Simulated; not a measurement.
# Timings for Ga2H6O6: PBE, CCSD(T) and more

Ga2H6O6 has 14 atoms, and is taken here as neutral and with spin multiplicity 1. A run at the CCSD(T)/def2-SVP level (178 basis functions) needed 2.7 min, on 4 threads of an Arm Neoverse V2, building on an earlier run.

Neighbour distances: Ga–O 1.76 to 2.09 Å, O–O 1.44 Å, Ga–H 1.56 Å, O–H 0.96 to 1.02 Å. Single points, computed with an electronic-structure code. Settings: no search from other starts; started from an earlier run. Hardware for each run: 4 threads of an Arm Neoverse V2.

| Method | Basis | Energy (hartree) | Correlation energy (hartree) | HOMO–LUMO gap (eV) | Dipole (D) | Wall time | Notes |
| --- | --- | --- | --- | --- | --- | --- | --- |
| BLYP-D4 | def2-TZVP (318 functions) | −4305.04295 | – | 3.76 | – | 5.5 s |  |
| PBE-D4 | def2-TZVP (318 functions) | −4303.90235 | – | 3.81 | – | 4.9 s |  |
| r²SCAN-D4 | def2-TZVP (318 functions) | −4304.71317 | – | 4.51 | – | 10 s |  |
| HF | def2-TZVP (318 functions) | −4299.43053 | – | 13.85 | – | 8.5 s |  |
| PBE0-D4 | def2-TZVP (318 functions) | −4303.96287 | – | 6.60 | 2.10 | 18 s | also forces |
| ωB97X-V | def2-TZVP (318 functions) | −4304.43391 | – | 11.21 | – | 23 s |  |
| MP2 | def2-TZVP (318 functions) | −4301.33269 | −1.90211 | – | – | 12 s | 24 frozen orbitals |
| RPA@PBE | def2-TZVP (318 functions) | −4302.14020 | −2.85716 | – | – | 15 s | 24 frozen orbitals |
| CCSD(T) | def2-SVP (178 functions) | −4299.98482 | −1.62088 | – | – | 2.7 min | 24 frozen orbitals |

No ratio to PBE-D4/def2-TZVP is drawn for the higher levels, because of different settings or a start from an earlier run.

The CCSD(T)/def2-SVP run was launched with `dft run in.yaml --threads 4 --pin off --events-out ev --progress --plain --max-ram 4787MiB`.

Times are wall-clock times, each measured once on a shared host, where other jobs can slow it. The program was a development build of December 2026, and later builds may differ in speed. Results belong to these settings; their convergence is not shown here.
